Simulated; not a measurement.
# What HF and r²SCAN cost for C5H8Cl2O

C5H8Cl2O (SMILES ClCCC1OC1CCl) has 16 atoms, and is taken here as neutral and with spin multiplicity 1. A run at the r²SCAN-D4/def2-SVP level (160 basis functions) finished in 2.0 s, on 4 threads of an Arm Neoverse V2. Every run below took under ten seconds.

Neighbour distances: C–Cl 1.78 to 1.79 Å, C–O 1.40 Å, C–C 1.47 to 1.52 Å, C–H 1.09 Å. Single points, computed with an electronic-structure code. Hardware for each run: 4 threads of an Arm Neoverse V2.
- r²SCAN-D4 (def2-SVP, 160 functions; no search from other starts): 2.0 s; energy −1190.23242 hartree
- HF (STO-3G, 56 functions): 0.20 s; energy −1174.67016 hartree

No ratio is drawn from the two times, since the runs differ in settings.

The r²SCAN-D4/def2-SVP run was launched with `dft run input.yaml --threads 4 --pin off --max-ram 7830MiB --events-out events.jsonl --progress --plain --runs-dir runs`.

Each time is the wall time of a single run on a shared host, where other jobs can slow it. The times of the program are those of a development build of December 2026. Unless noted, its times include a search for a lower state from other starts. The results hold for the settings shown, and need not be converged.
